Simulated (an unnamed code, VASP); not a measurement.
# The cost of calculations on B4AsN3

The system is a crystal of composition B4AsN3. A run at the HSE06 level (8 atoms, 6×6×2 k mesh) took 40 s in the unnamed code, on 4 threads of an Arm Neoverse V1.

Cell: 8 atoms, space group P-4m2, edges of 2.768, 2.768 and 7.878 Å, angles of 90°, 7.55 Å³ per atom. Single points with forces, stress and bands on a path, computed with the unnamed code. Settings: no spin polarisation. Hardware for each run: 4 threads of an Arm Neoverse V1.

| Method | Basis | k mesh | Gap (eV) | Pressure (GPa) | Largest force (eV/Å) | Wall time | Notes |
| --- | --- | --- | --- | --- | --- | --- | --- |
| PBE | PAW, 420 eV | 10×10×4 | 0.21 | 3.4 | 0.275 | 5.7 s | also fields on a grid |
| r²SCAN | PAW, 500 eV | 10×10×4 | 0.47 | 0.0 | 0.011 | 8.4 s |  |
| HSE06 | PAW, 420 eV | 6×6×2 | 1.02 | −3.2 | 0.197 | 40 s |  |
| PBE0 | PAW, 420 eV | 6×6×2 | 1.76 | −3.1 | 0.187 | 41 s |  |

No ratio to PBE is drawn for r²SCAN, HSE06 or PBE0, since the runs differ in settings.

Starting cell: 8 atoms, space group P-4m2, edges of 2.776, 2.776 and 7.923 Å, angles of 90°, 7.63 Å³ per atom. Relaxation of cell and atoms, run with VASP 6.6.1. Settings: plane waves to 660 eV with PAW (As, B, N); an 8×8×4 k mesh; no spin polarisation; r²SCAN. Result: relaxed volume 7.57 Å³/atom, gap 0.45 eV.

The HSE06 run was launched with `dft run input.yaml --threads 4 --pin off --max-ram 6451MiB --backend cpu --events-out ev --progress --plain --runs-dir out`.

Times are wall-clock times, each measured once on a shared host, where other jobs can slow it. The unnamed code was a development build of December 2026, and later builds may differ in speed. Gaps are read on the k mesh, which can miss the band edges. Results belong to these settings; their convergence is not shown here.
